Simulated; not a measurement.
# How long does CCSD(T) take for CH6AlBrSi?

CH6AlBrSi (SMILES [CH3][Al]([SiH3])[Br]) has 10 atoms, and is taken here as neutral and with spin multiplicity 1. A run at the CCSD(T)/def2-TZVPP level (247 basis functions) finished in 2.7 min, on 4 threads of an Arm Neoverse V1. Every run below took under five minutes.

Neighbour distances include: Al–Br 2.27 Å, Al–Si 2.45 Å, Al–C 1.94 Å, Si–H 1.49 Å. Single points, computed with an electronic-structure code. Hardware for each run: 4 threads of an Arm Neoverse V1.

| Method | Basis | Energy (hartree) | Correlation energy (hartree) | HOMO–LUMO gap (eV) | Dipole (D) | Wall time | Notes |
| --- | --- | --- | --- | --- | --- | --- | --- |
| PBE-D4 | def2-TZVPP (247 functions) | −3147.16296 | – | 3.95 | 1.70 | 2.6 s | also forces |
| r²SCAN-D4 | def2-TZVPP (247 functions) | −3147.80301 | – | 4.42 | 1.76 | 5.5 s | also forces |
| PBE0-D4 | def2-TZVPP (247 functions) | −3147.31635 | – | 5.80 | – | 3.5 s |  |
| ωB97M-V | def2-TZVPP (247 functions) | −3147.67761 | – | 9.48 | 1.78 | 14 s | also forces |
| ωB97X-V | def2-TZVPP (247 functions) | −3147.56402 | – | 9.95 | – | 9.5 s |  |
| B2PLYP | def2-TZVPP (247 functions) | −3147.23173 | – | – | – | 6.5 s | 20 frozen orbitals |
| MP2 | def2-QZVPP (466 functions) | −3145.80580 | −0.99966 | – | – | 23 s | 20 frozen orbitals |
| CCSD(T) | def2-TZVPP (247 functions) | −3145.46985 | −0.73068 | – | – | 2.7 min | 20 frozen orbitals |

With matching settings and hardware, r²SCAN-D4/def2-TZVPP took about 2.1 times as long as PBE-D4/def2-TZVPP, and ωB97M-V/def2-TZVPP about 5.2 times. No ratio to PBE-D4/def2-TZVPP is drawn for the other higher levels, since the runs differ in settings.

The CCSD(T)/def2-TZVPP run was launched with `dft run in.yaml --threads 4 --pin off --events-out ev --progress --plain --max-ram 10444MiB`.

Each time is the wall time of a single run on a host shared with other jobs, which makes it rough. The program was a development build of December 2026, and later builds may differ in speed. Unless noted, its times include a search for a lower state from other starts. Results belong to these settings; their convergence is not shown here.
